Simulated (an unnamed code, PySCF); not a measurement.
# C2H8N2 at 12 levels of theory: results, times and hardware

C2H8N2 has 12 atoms, and is taken here with a charge of +1 and with spin multiplicity 2. A run at the CCSD(T)/def2-TZVPP level (236 basis functions) took 20 s in the unnamed code, on one NVIDIA H100 GPU and 2 threads of an AMD EPYC 7R13 (Zen 3).

Neighbour distances: N–N 1.41 Å, C–N 1.45 Å, N–H 1.01 Å, C–H 1.09 to 1.10 Å. Single points, run with the unnamed code. Settings: cc-pVDZ (96 functions); unrestricted. Each run used 1 thread of an Arm Neoverse V2.

| Method | Energy (hartree) | Correlation energy (hartree) | Wall time | Notes |
| --- | --- | --- | --- | --- |
| PBE | −189.92948 | – | 21 s |  |
| SVWN5 | −188.50453 | – | 9.3 s |  |
| r²SCAN | −190.06013 | – | 37 s |  |
| HF | −188.96375 | – | 6.0 s |  |
| B3LYP | −190.17180 | – | 36 s |  |
| PBE0 | −189.94637 | – | 40 s |  |
| ωB97M-V | −190.06305 | – | 5.1 min |  |
| B2PLYP | −189.95073 | – | 35 s | 4 frozen orbitals |
| MP2 | −189.55519 | −0.59143 | 6.9 s | 4 frozen orbitals |
| RPA@PBE | −189.94404 | −1.03759 | 32 s | 4 frozen orbitals |
| CCSD(T) | −189.63515 | −0.67140 | 3.9 min | 4 frozen orbitals |

No ratio to PBE is drawn for the higher levels, because of different settings or searches for a lower state. MP2 gives 88 % of the correlation energy of CCSD(T). The T1 diagnostic reaches 0.084, so coupled cluster is less dependable here than usual.

Neighbour distances: N–N 1.41 Å, C–N 1.45 Å, N–H 1.01 Å, C–H 1.09 to 1.10 Å. Single points, run with the unnamed code. Settings: unrestricted.

| Method | Basis | Energy (hartree) | Correlation energy (hartree) | Wall time | Hardware | Notes |
| --- | --- | --- | --- | --- | --- | --- |
| PBE-D4 | def2-TZVPP (236 functions) | −190.00349 | – | 9.0 s | 2 threads, AMD EPYC 7R13 (Zen 3) |  |
| MP2 | def2-QZVPP (468 functions) | −189.81359 | −0.77867 | 17 s | 1 × NVIDIA H100 + 2 threads, AMD EPYC 7R13 (Zen 3) | 4 frozen orbitals |
| CCSD(T) | def2-TZVPP (236 functions) | −189.83652 | −0.81074 | 20 s | 1 × NVIDIA H100 + 2 threads, AMD EPYC 7R13 (Zen 3) | 4 frozen orbitals |

No ratio to PBE-D4/def2-TZVPP is drawn for MP2/def2-QZVPP or CCSD(T)/def2-TZVPP, since the runs differ in hardware and settings. The T1 diagnostic reaches 0.069, so coupled cluster is less dependable here than usual.

Another geometry was used too. Neighbour distances: N–N 1.41 Å, C–N 1.46 Å, N–H 1.02 Å, C–H 1.09 to 1.10 Å. Single points, run with PySCF 2.14.0. Settings: cc-pVDZ (96 functions); unrestricted. Each run used 1 thread of an Arm Neoverse V2.

| Method | Energy (hartree) | Notes |
| --- | --- | --- |
| r²SCAN | −190.07184 |  |
| PBE0 | −189.95798 |  |
| B2PLYP | −189.96952 | 4 frozen orbitals |

The CCSD(T)/def2-TZVPP run was launched with `dft run in.yaml --threads 2 --pin off --events-out ev --progress --plain --max-ram 32768MiB --backend cuda --devices 0, --max-vram 18GiB`.

Each time is the wall time of a single run on a host shared with other jobs, which makes it rough. Other jobs may have used the GPU too. The unnamed code was a development build of December 2026, and later builds may differ in speed. Unless noted, its times include a search for a lower state from other starts. The results hold for the settings shown, and need not be converged.
